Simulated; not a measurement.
# The cost of calculations on Rb4

Rb4 has 4 atoms, and is taken here as neutral and with spin multiplicity 1. A run at the CCSD(T)/def2-TZVPP level (160 basis functions) took 59 s, on 4 threads of an Arm Neoverse V1, building on an earlier run. Every run below took under a minute.

Neighbour distances: Rb–Rb 4.42 to 4.91 Å. Single points, run with an electronic-structure code. Each one ran with 4 threads of an Arm Neoverse V1.

| Method | Basis | Energy (hartree) | Correlation energy (hartree) | HOMO–LUMO gap (eV) | Wall time | Notes |
| --- | --- | --- | --- | --- | --- | --- |
| PBE | def2-TZVP (132 functions) | −96.37738 | – | 0.30 | 2.5 s | no search from other starts; core potential; started from an earlier run |
| revPBE | def2-TZVP (132 functions) | −96.48245 | – | 0.32 | 2.6 s | no search from other starts; core potential; started from an earlier run |
| r²SCAN | def2-TZVP (132 functions) | −96.42019 | – | 0.48 | 5.0 s | no search from other starts; core potential; started from an earlier run |
| HF | STO-3G (88 functions) | −11630.31321 | – | 2.70 | 1.1 s | no search from other starts |
| CAM-B3LYP | def2-TZVP (132 functions) | −96.27139 | – | 2.02 | 3.3 s | no search from other starts; core potential; started from an earlier run |
| LC-ωPBE | def2-TZVP (132 functions) | −96.46107 | – | 3.12 | 2.4 s | no search from other starts; core potential; started from an earlier run |
| ωB97M-V | def2-TZVP (132 functions) | −96.13499 | – | 2.73 | 12 s | no search from other starts; core potential; started from an earlier run |
| B2PLYP | def2-SVP (96 functions) | −96.01439 | – | – | 6.5 s | no frozen orbitals; core potential; also forces |
| MP2 | def2-TZVP (132 functions) | −95.51808 | −0.31597 | – | 1.1 s | no frozen orbitals; no search from other starts; core potential; started from an earlier run |
| RPA@PBE | def2-TZVP (132 functions) | −95.72225 | −0.53545 | – | 4.6 s | no frozen orbitals; no search from other starts; core potential; started from an earlier run |
| CCSD(T) | def2-TZVPP (160 functions) | −95.68375 | −0.48163 | – | 59 s | no frozen orbitals; no search from other starts; core potential; started from an earlier run |

No ratio to PBE/def2-TZVP is drawn for the higher levels, because of different settings or a start from an earlier run.

The CCSD(T)/def2-TZVPP run was launched with `dft run in.yaml --threads 4 --pin off --events-out ev --progress --plain --max-ram 3916MiB`.

Each time is the wall time of a single run on a host shared with other jobs, which makes it rough. The program was a development build of December 2026, and later builds may differ in speed. Unless noted, its times include a search for a lower state from other starts. The results hold for the settings shown, and need not be converged.
